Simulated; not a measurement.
What r²SCAN and PBE0 cost for BSiNH

BSiNH (SMILES [BH][Si]#N) has 4 atoms, and is taken here as neutral and with spin multiplicity 2. A geometry optimisation at the PBE0/def2-TZVP level (105 basis functions) finished in 70 s, on 1 thread of an Intel Xeon 6975P-C (Granite Rapids). Every run below took under five minutes.

Neighbour distances: Si–N 1.57 Å, B–Si 1.85 Å, B–H 1.16 Å. Single points, run with an electronic-structure code. Settings: unrestricted. Each run used 1 thread of an Intel Xeon Platinum 8259CL (Cascade Lake).

Method     Basis                    Energy (hartree)  Wall time  Notes
r²SCAN-D4  def2-SVP (51 functions)  −369.25414        2.6 s      no search from other starts
HF         STO-3G (20 functions)    −364.08346        0.93 s

No cost ratio is given, since the runs differ in settings. ⟨S²⟩ of the unrestricted determinant reaches 1.93, against 0.75 for a pure spin state.

Neighbour distances at the start: Si–N 1.57 Å, B–Si 1.85 Å, B–H 1.16 Å. Geometry optimisation, computed with an electronic-structure code. Settings: def2-TZVP (105 functions); unrestricted. PBE0 took 70 s on 1 thread of an Intel Xeon 6975P-C (Granite Rapids). Result: energy −369.29548 hartree, dipole 3.92 D.

⟨S²⟩ of the unrestricted determinant reaches 1.16, against 0.75 for a pure spin state.

The PBE0/def2-TZVP run was launched with:
    dft run in.yaml --threads 1 --pin off --events-out ev --progress --plain --max-ram 2176MiB

Each time is the wall time of a single run on a shared host, where other jobs can slow it. The program was a development build of December 2026, and later builds may differ in speed. Unless noted, its times include a search for a lower state from other starts. The results hold for the settings shown, and need not be converged.
